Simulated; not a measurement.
How long does r²SCAN take for ZrOsGe?

The system is a crystal of composition ZrOsGe. A run at the r²SCAN level (9 atoms, 6×6×10 k mesh) took 98 s, on 2 threads of an Arm Neoverse V2. Every run below took under five minutes.

Cell: 9 atoms, space group P-62m, edges of 6.737, 6.737 and 3.808 Å, angles of 90°, 90° and 120°, 16.63 Å³ per atom. Single points with forces and stress, computed with an electronic-structure code. Settings: a 6×6×10 k mesh; no spin polarisation. Each run used 2 threads of an Arm Neoverse V2.

Method  Basis        Gap (eV)  Pressure (GPa)  Largest force (eV/Å)  Wall time  Notes
LDA     PAW, 500 eV  none      −7.9            0.107                 75 s       also Bader charges and fields on a grid
PBE     PAW, 420 eV  none      2.7             0.075                 29 s       also populations
r²SCAN  PAW, 500 eV  none      −0.3            0.076                 98 s       also Bader charges and fields on a grid

No ratio to PBE is drawn for r²SCAN, since the runs differ in settings.

The r²SCAN run was launched with:
    dft run input.yaml --threads 2 --pin off --max-ram 4096MiB --backend cpu --events-out ev --progress --plain --runs-dir out

Times are wall-clock times, each measured once on a shared host, where other jobs can slow it. The times of the program are those of a development build of December 2026. Results belong to these settings; their convergence is not shown here.
